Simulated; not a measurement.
# Cu14In16Si2Se32 at 2 levels of theory: results, times and hardware

The system is a supercell of composition Cu14In16Si2Se32. A run at the HSE06 level (64 atoms, 1×1×1 shifted k mesh) took 1.8 min, on one NVIDIA H100 GPU and 4 threads of an AMD EPYC 7R13 (Zen 3).

Cell: 64 atoms, edges of 11.525, 11.525 and 11.596 Å, angles of 90°, 24.07 Å³ per atom. Single point with forces, populations, fields on a grid and analysis of states, run with an electronic-structure code. Settings: plane waves to 420 eV with PAW; a 1×1×1 shifted k mesh; no spin polarisation; symmetry off. HSE06 took 1.8 min on one NVIDIA H100 GPU and 4 threads of an AMD EPYC 7R13 (Zen 3). Result: largest force 0.497 eV/Å.

At one k point in this cell, the results of HSE06 may be off.

Starting cell: 64 atoms, edges of 11.525, 11.525 and 11.596 Å, angles of 90°, 24.07 Å³ per atom. Its atoms' positions may differ from those above. Relaxation of the atoms, run with an electronic-structure code. Further output: populations. Settings: plane waves to 420 eV with PAW; a 1×1×1 shifted k mesh; no spin polarisation; symmetry off. PBEsol took 21 s on one NVIDIA H100 GPU and 4 threads of an AMD EPYC 7R13 (Zen 3). Result: gap 0.40 eV.

The HSE06 run was launched with `dft run in.yaml --threads 4 --pin off --max-ram 42750MiB --runs-dir r --events-out ev --progress --plain --backend cuda --devices 0, --max-vram 37GiB`.

Each time is the wall time of a single run on a shared host, where other jobs can slow it. Other jobs may have used the GPU too. The times of the program are those of a development build of December 2026. Gaps lie between the cell's highest filled and lowest empty level on the k mesh. The results hold for the settings shown, and need not be converged.
